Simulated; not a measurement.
# What PBE and MP2 cost for C7H17GeN

C7H17GeN has 26 atoms, and is taken here as neutral and with spin multiplicity 1. A run at the MP2/def2-SVP level (229 basis functions) finished in 7.5 s, on 4 threads of an Arm Neoverse V1, building on an earlier run. Every run below took under a minute.

Neighbour distances include: Ge–N 1.85 Å, Ge–C 1.95 to 1.96 Å, C–N 1.45 Å, C–C 1.54 to 1.55 Å. Single points, run with an electronic-structure code. Each run used 4 threads of an Arm Neoverse V1.

| Method | Basis | Energy (hartree) | Correlation energy (hartree) | HOMO–LUMO gap (eV) | Wall time | Notes |
| --- | --- | --- | --- | --- | --- | --- |
| PBE-D4 | def2-TZVP (398 functions) | −2408.12443 | – | 4.60 | 8.5 s | no search from other starts; started from an earlier run |
| r²SCAN-D4 | def2-TZVP (398 functions) | −2408.67296 | – | 5.48 | 16 s | no search from other starts; started from an earlier run |
| HF | 6-31G (133 functions) | −2404.33739 | – | 13.94 | 2.0 s | no search from other starts |
| B3LYP-D4 | 6-31G (133 functions) | −2408.42166 | – | 6.86 | 3.9 s | no search from other starts |
| LC-ωPBE | def2-TZVP (398 functions) | −2408.41089 | – | 11.38 | 11 s | no search from other starts; started from an earlier run |
| PBE0-D4 | def2-TZVP (398 functions) | −2408.23469 | – | 6.66 | 18 s | no search from other starts; started from an earlier run |
| B2GP-PLYP | STO-3G (75 functions) | −2379.69813 | – | – | 2.7 s | 17 frozen orbitals |
| MP2 | def2-SVP (229 functions) | −2405.70903 | −1.40271 | – | 7.5 s | 17 frozen orbitals; no search from other starts; started from an earlier run |

With matching settings and hardware, B3LYP-D4/6-31G took about 2.0 times as long as HF/6-31G. No ratio to HF/6-31G is drawn for the other higher levels, since the runs differ in settings.

The MP2/def2-SVP run was launched with `dft run in.yaml --threads 4 --pin off --events-out ev --progress --plain --max-ram 6963MiB`.

Each time is the wall time of a single run on a shared host, where other jobs can slow it. The program was a development build of December 2026, and later builds may differ in speed. Unless noted, its times include a search for a lower state from other starts. The results hold for the settings shown, and need not be converged.
